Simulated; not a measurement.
# The cost of calculations on Mn2F4

Mn2F4 has 6 atoms, and is taken here with a charge of +1 and with spin multiplicity 10, which need not be its ground state. A run at the CCSD(T)/def2-SVP level (118 basis functions) finished in 2.9 min, on 4 threads of an Arm Neoverse V1, building on an earlier run. Every run below took under five minutes.

Neighbour distances: Mn–Mn 3.09 Å, Mn–F 1.79 to 2.00 Å. Single points, run with an electronic-structure code. Settings: unrestricted; no search from other starts. Hardware for each run: 4 threads of an Arm Neoverse V1.

| Method | Basis | Energy (hartree) | Correlation energy (hartree) | Wall time | Notes |
| --- | --- | --- | --- | --- | --- |
| PBE-D4 | def2-TZVP (214 functions) | −2700.64328 | – | 5.5 s | started from an earlier run |
| r²SCAN-D4 | def2-TZVP (214 functions) | −2701.29264 | – | 13 s | started from an earlier run |
| PBE0-D4 | def2-TZVP (214 functions) | −2700.64578 | – | 17 s |  |
| CCSD(T) | def2-SVP (118 functions) | −2697.95061 | −1.25260 | 2.9 min | 14 frozen orbitals; started from an earlier run |

No ratio to PBE-D4/def2-TZVP is drawn for r²SCAN-D4/def2-TZVP, PBE0-D4/def2-TZVP or CCSD(T)/def2-SVP, because of different settings or a start from an earlier run. ⟨S²⟩ of the unrestricted determinant reaches 25.69, against 24.75 for a pure spin state. The T1 diagnostic reaches 0.069, so coupled cluster is less dependable here than usual.

The CCSD(T)/def2-SVP run was launched with `dft run in.yaml --threads 4 --pin off --events-out ev --progress --plain --max-ram 8704MiB`.

Each time is the wall time of a single run on a host shared with other jobs, which makes it rough. The times of the program are those of a development build of December 2026. Results belong to these settings; their convergence is not shown here.
